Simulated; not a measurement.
# B2H2O2Cl4 at 2 levels of theory: results, times and hardware

B2H2O2Cl4 has 10 atoms, and is taken here with a charge of +1 and with spin multiplicity 2. A run at the revPBE0-D3(BJ)-ATM/cc-pVTZ-DK level (284 basis functions) needed 36 s, on 4 threads of an Intel Xeon Platinum 8488C (Sapphire Rapids). Every run below took under five minutes.

Neighbour distances: B–Cl 1.78 to 1.80 Å, B–O 1.54 Å, O–H 0.97 Å. Single points with forces, run with an electronic-structure code. Settings: unrestricted. Each one ran with 4 threads of an Intel Xeon Platinum 8488C (Sapphire Rapids).
- revPBE0-D3(BJ)-ATM (cc-pVTZ-DK, 284 functions; density fitting): 36 s; energy −2047.63014 hartree
- r²SCAN0-D4 (ANO-RCC-VTZP, 284 functions): 2.3 min; energy −2047.74748 hartree

No cost ratio is given, since the runs differ in settings.

The revPBE0-D3(BJ)-ATM/cc-pVTZ-DK run was launched with `dft run in.yaml --threads 4 --pin off --events-out ev --progress --plain --max-ram 11315MiB`.

Times are wall-clock times, each measured once on a host shared with other jobs, which makes it rough. The times of the program are those of a development build of December 2026. Unless noted, its times include a search for a lower state from other starts. The results hold for the settings shown, and need not be converged.
